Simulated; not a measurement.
# What PBE and HSE06 cost for MgSi15C16

The system is a supercell of composition MgSi15C16 with a charge of +2 per cell. A run at the HSE06 level (32 atoms, 1×1×1 shifted k mesh) needed 24 s, on one NVIDIA H100 GPU and 2 threads of an AMD EPYC 7R13 (Zen 3), building on an earlier run.

Cell: 32 atoms, edges of 7.586 Å, angles of 109.5°, 10.50 Å³ per atom. Single points with forces, computed with an electronic-structure code. Settings: a 1×1×1 shifted k mesh; spin-polarised; total moment held. Each one ran with one NVIDIA H100 GPU and 2 threads of an AMD EPYC 7R13 (Zen 3).

| Method | Basis | Gap (eV) | Largest force (eV/Å) | Net moment (μB) | Wall time | Notes |
| --- | --- | --- | --- | --- | --- | --- |
| LDA | PAW (an earlier set), 420 eV | 0.10 | 0.065 | 2.00 | 14 s |  |
| PBE | PAW (an earlier set), 550 eV | 0.19 | 0.004 | 2.00 | 9.8 s |  |
| r²SCAN | PAW (an earlier set), 500 eV | 0.46 | 0.071 | 2.00 | 10 s |  |
| HSE06 | PAW (an earlier set), 420 eV | – | 0.183 | – | 24 s | started from an earlier run; also populations, field gradients and analysis of states |

No ratio to PBE is drawn for r²SCAN or HSE06, since the runs differ in settings. At one k point in this cell, the results of HSE06 may be off.

Each time is the wall time of a single run on a shared host, where other jobs can slow it. Other jobs may have used the GPU too. The program was a development build of December 2026, and later builds may differ in speed. With spin, its times can include a search for a lower state. Gaps lie between the cell's highest filled and lowest empty level on the k mesh. The 1×1×1 mesh is coarse, and a denser one would cost more. The results hold for the settings shown, and need not be converged.
